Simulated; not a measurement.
What PBE and CCSD(T) cost for Sn2O6

Sn2O6 has 8 atoms, and is taken here as neutral and with spin multiplicity 1. A run at the CCSD(T)/def2-SVP level (136 basis functions) finished in 62 s, on 4 threads of an Arm Neoverse V1, building on an earlier run. Every run below took under five minutes.

Neighbour distances: Sn–Sn 3.44 Å, Sn–O 2.12 to 2.30 Å, O–O 1.41 to 1.52 Å. Single points, run with an electronic-structure code. Settings: no search from other starts; core potential; started from an earlier run. Hardware for each run: 4 threads of an Arm Neoverse V1.

Method     Basis                      Energy (hartree)  Correlation energy (hartree)  HOMO–LUMO gap (eV)  Dipole (D)  Wall time  Notes
PBE-D4     def2-TZVP (286 functions)  −879.53795        –                             2.49                2.46        5.5 s      also forces
r²SCAN-D4  def2-TZVP (286 functions)  −879.90374        –                             2.93                –           8.5 s
LC-ωPBE    def2-TZVP (286 functions)  −879.69364        –                             9.37                –           6.5 s
PBE0-D4    def2-TZVP (286 functions)  −879.47647        –                             4.73                –           10 s
ωB97X-V    def2-TZVP (286 functions)  −879.73368        –                             8.95                –           18 s
CCSD(T)    def2-SVP (136 functions)   −876.57657        −1.39302                      –                   –           62 s       14 frozen orbitals

No ratio to PBE-D4/def2-TZVP is drawn for the higher levels, since the runs differ in settings.

The CCSD(T)/def2-SVP run was launched with:
    dft run in.yaml --threads 4 --pin off --events-out ev --progress --plain --max-ram 8704MiB

Times are wall-clock times, each measured once on a host shared with other jobs, which makes it rough. The program was a development build of December 2026, and later builds may differ in speed. Results belong to these settings; their convergence is not shown here.
